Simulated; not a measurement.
# CH4AlBCl: results and run times by method

CH4AlBCl has 8 atoms, and is taken here with a charge of +1 and with spin multiplicity 1. A run at the r²SCAN-D4/def2-SVP level (84 basis functions) took 1.3 s, on 2 threads of an Intel Xeon Platinum 8259CL (Cascade Lake). Every run below took under ten seconds.

Neighbour distances include: Al–Cl 2.09 Å, B–Cl 1.67 Å, B–C 1.37 Å, Al–H 1.53 Å. Single points, run with an electronic-structure code. Each run used 2 threads of an Intel Xeon Platinum 8259CL (Cascade Lake).
- r²SCAN-D4 (def2-SVP, 84 functions; no search from other starts): 1.3 s; energy −767.24025 hartree, HOMO–LUMO gap 2.67 eV
- HF (STO-3G, 32 functions): 0.16 s; energy −757.43579 hartree

No cost ratio is given, since the runs differ in settings.

The r²SCAN-D4/def2-SVP run was launched with `dft run input.yaml --threads 2 --pin off --max-ram 4350MiB --events-out events.jsonl --progress --plain --runs-dir runs`.

Each time is the wall time of a single run on a host shared with other jobs, which makes it rough. The times of the program are those of a development build of December 2026. Unless noted, its times include a search for a lower state from other starts. The results hold for the settings shown, and need not be converged.
